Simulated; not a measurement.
# What PBE and CCSD(T) cost for BSiH3Cl

BSiH3Cl has 6 atoms, and is taken here with a charge of +1 and with spin multiplicity 1. A run at the CCSD(T)/def2-TZVPP level (157 basis functions) took 42 s, on 2 threads of an AMD EPYC 7R43 (Zen 3). Every run below took under a minute.

Neighbour distances: Si–Cl 1.96 Å, B–Si 1.96 Å, B–H 1.18 to 1.24 Å. Single points, run with an electronic-structure code. Settings: def2-TZVPP (157 functions). Hardware for each run: 2 threads of an AMD EPYC 7R43 (Zen 3).

| Method | Energy (hartree) | Correlation energy (hartree) | HOMO–LUMO gap (eV) | Wall time | Notes |
| --- | --- | --- | --- | --- | --- |
| PBE-D4 | −775.67720 | – | – | 4.1 s |  |
| r²SCAN-D4 | −775.97561 | – | – | 6.5 s |  |
| B3LYP-D4 | −776.09880 | – | – | 7.0 s |  |
| PBE0-D4 | −775.74139 | – | 5.52 | 6.0 s |  |
| ωB97M-V | −775.98822 | – | – | 14 s |  |
| CCSD(T) | −775.03958 | −0.46419 | – | 42 s | 11 frozen orbitals |

At the same numerical settings on the same kind of machine, r²SCAN-D4 took about 1.6 times as long as PBE-D4, ωB97M-V about 3.4 times and CCSD(T) about 10 times.

The CCSD(T) run was launched with `dft run in.yaml --threads 2 --pin off --events-out ev --progress --plain --max-ram 4352MiB`.

Times are wall-clock times, each measured once on a shared host, where other jobs can slow it. The program was a development build of December 2026, and later builds may differ in speed. Unless noted, its times include a search for a lower state from other starts. The results hold for the settings shown, and need not be converged.
